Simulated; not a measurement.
# Timings for Mo23InS47: r²SCAN and HSE06

The system is a supercell of composition Mo23InS47. A run at the HSE06 level (71 atoms, 1×1×1 shifted k mesh) finished in 59 s, on one NVIDIA H100 GPU and 4 threads of an AMD EPYC 7R13 (Zen 3).

Cell: 71 atoms, edges of 10.816, 10.816 and 12.083 Å, angles of 90°, 90° and 120°, 17.24 Å³ per atom. Single points with forces, run with an electronic-structure code. Settings: a 1×1×1 shifted k mesh; spin-polarised; total moment held. Each one ran with one NVIDIA H100 GPU and 4 threads of an AMD EPYC 7R13 (Zen 3).
- r²SCAN (plane waves to 500 eV with PAW (an earlier set)): 20 s; gap 0.36 eV, largest force 0.230 eV/Å, net moment 1.00 μB
- HSE06 (plane waves to 420 eV with PAW (an earlier set)): 59 s; largest force 0.570 eV/Å

No cost ratio is given, since the runs differ in settings. At one k point in this cell, the results of HSE06 may be off.

Times are wall-clock times, each measured once on a shared host, where other jobs can slow it. Other jobs may have used the GPU too. The program was a development build of December 2026, and later builds may differ in speed. With spin, its times can include a search for a lower state. Gaps lie between the cell's highest filled and lowest empty level on the k mesh. Some runs may not have reached the lowest state. Results belong to these settings; their convergence is not shown here.
